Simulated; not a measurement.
# What PBE and CCSD(T) cost for CH2NaSi2

CH2NaSi2 has 6 atoms, and is taken here with a charge of +1 and with spin multiplicity 1. A run at the CCSD(T)/def2-TZVPP level (175 basis functions) took 35 s, on 2 threads of an Arm Neoverse V1. Every run below took under a minute.

Neighbour distances include: Si–Si 2.51 Å, Na–Si 2.96 Å, Si–C 1.74 to 1.78 Å, Si–H 1.64 to 1.75 Å. Single points, run with an electronic-structure code. Settings: def2-TZVPP (175 functions). Each one ran with 2 threads of an Arm Neoverse V1.

| Method | Energy (hartree) | Correlation energy (hartree) | HOMO–LUMO gap (eV) | Wall time | Notes |
| --- | --- | --- | --- | --- | --- |
| PBE-D4 | −779.90085 | – | – | 2.8 s |  |
| r²SCAN-D4 | −780.24879 | – | – | 5.5 s |  |
| B3LYP-D4 | −780.41637 | – | – | 3.7 s |  |
| PBE0-D4 | −779.96748 | – | 4.80 | 3.3 s |  |
| ωB97M-V | −780.29066 | – | – | 12 s |  |
| CCSD(T) | −779.12543 | −0.58851 | – | 35 s | 12 frozen orbitals |

With matching settings and hardware, r²SCAN-D4 took about 2.0 times as long as PBE-D4, ωB97M-V about 4.1 times and CCSD(T) about 12 times.

The CCSD(T) run was launched with `dft run in.yaml --threads 2 --pin off --events-out ev --progress --plain --max-ram 4352MiB`.

Each time is the wall time of a single run on a shared host, where other jobs can slow it. The program was a development build of December 2026, and later builds may differ in speed. Unless noted, its times include a search for a lower state from other starts. The results hold for the settings shown, and need not be converged.
